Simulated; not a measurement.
# CB6 at 6 levels of theory: results, times and hardware

CB6 has 7 atoms, and is taken here as neutral and with spin multiplicity 1. A run at the CCSD(T)/def2-TZVPP level (217 basis functions) needed 21 s, on 4 threads of an AMD EPYC 9R45 (Zen 5), building on an earlier run.

Neighbour distances: B–C 1.46 to 1.81 Å, B–B 1.53 to 1.76 Å. Single points, computed with an electronic-structure code. Settings: no search from other starts; started from an earlier run. Each one ran with 4 threads of an AMD EPYC 9R45 (Zen 5).
- PBE-D4 (def2-TZVP, 217 functions; also forces): 0.90 s; energy −186.65761 hartree, HOMO–LUMO gap 1.02 eV
- B97M-V (def2-TZVP, 217 functions): 1.9 s; energy −187.01743 hartree, HOMO–LUMO gap 1.27 eV
- r²SCAN-D4 (def2-TZVP, 217 functions): 1.2 s; energy −186.80471 hartree, HOMO–LUMO gap 1.18 eV
- PBE0-D4 (def2-TZVP, 217 functions): 1.1 s; energy −186.66243 hartree, HOMO–LUMO gap 2.44 eV
- PBE-QIDH (def2-TZVP, 217 functions; 7 frozen orbitals): 1.6 s; energy −186.60168 hartree
- CCSD(T) (def2-TZVPP, 217 functions; 7 frozen orbitals): 21 s; energy −186.41524 hartree, correlation energy −0.80216 hartree

No ratio to PBE-D4/def2-TZVP is drawn for the higher levels, since the runs differ in settings. The T1 diagnostic reaches 0.048, so coupled cluster is less dependable here than usual.

The CCSD(T)/def2-TZVPP run was launched with `dft run in.yaml --threads 4 --pin off --events-out ev --progress --plain --max-ram 4787MiB`.

Times are wall-clock times, each measured once on a shared host, where other jobs can slow it. The times of the program are those of a development build of December 2026. The results hold for the settings shown, and need not be converged.
